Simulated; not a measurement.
C30H12S10: results and run times by method

C30H12S10 has 52 atoms, and is taken here with a charge of −1 and with spin multiplicity 2. A run at the PBE0-D4/def2-SVP level (660 basis functions) took 14 s, on one NVIDIA H100 GPU and 2 threads of an AMD EPYC 7R13 (Zen 3).

Neighbour distances: C–S 1.73 to 1.77 Å, C–C 1.38 to 1.44 Å, C–H 1.09 Å. Single points, computed with an electronic-structure code. Settings: def2-SVP (660 functions); unrestricted; no search from other starts; density fitting. Each run used one NVIDIA H100 GPU and 2 threads of an AMD EPYC 7R13 (Zen 3).

Method      Energy (hartree)  Wall time  Notes
PBE-D4      −5127.36267       14 s       started from an earlier run
PBE0-D4     −5127.71943       14 s
r²SCAN0-D4  −5129.27442       27 s       started from an earlier run

No ratio to PBE-D4 is drawn for PBE0-D4 or r²SCAN0-D4, because of different settings or a start from an earlier run.

The PBE0-D4 run was launched with:
    dft run in.yaml --threads 2 --pin off --events-out ev --progress --plain --max-ram 32768MiB --backend cuda --devices 0, --max-vram 18GiB

Each time is the wall time of a single run on a shared host, where other jobs can slow it. Other jobs may have used the GPU too. The program was a development build of December 2026, and later builds may differ in speed. Results belong to these settings; their convergence is not shown here.
